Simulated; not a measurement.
# MnO3F: results and run times by method

MnO3F has 5 atoms, and is taken here with a charge of −1 and with spin multiplicity 2. A run at the PBE0-D4/def2-TZVPD level (208 basis functions) needed 19 s, on 4 threads of an Arm Neoverse V1, building on an earlier run. Every run below took under a minute.

Neighbour distances: Mn–F 1.70 Å, Mn–O 1.55 Å. Single points, run with an electronic-structure code. Settings: def2-TZVPD (208 functions); unrestricted; no search from other starts; started from an earlier run. Each one ran with 4 threads of an Arm Neoverse V1.
- PBE-D4: 11 s; energy −1476.27590 hartree
- r²SCAN-D4: 25 s; energy −1476.62732 hartree
- PBE0-D4: 19 s; energy −1476.16673 hartree

No ratio to PBE-D4 is drawn for r²SCAN-D4 or PBE0-D4, because of a start from an earlier run. The highest filled level lies above zero in at least one run, where the extra charge is then held only by the finite basis.

The PBE0-D4 run was launched with `dft run in.yaml --threads 4 --pin off --events-out ev --progress --plain --max-ram 3916MiB`.

Each time is the wall time of a single run on a shared host, where other jobs can slow it. The times of the program are those of a development build of December 2026. Results belong to these settings; their convergence is not shown here.
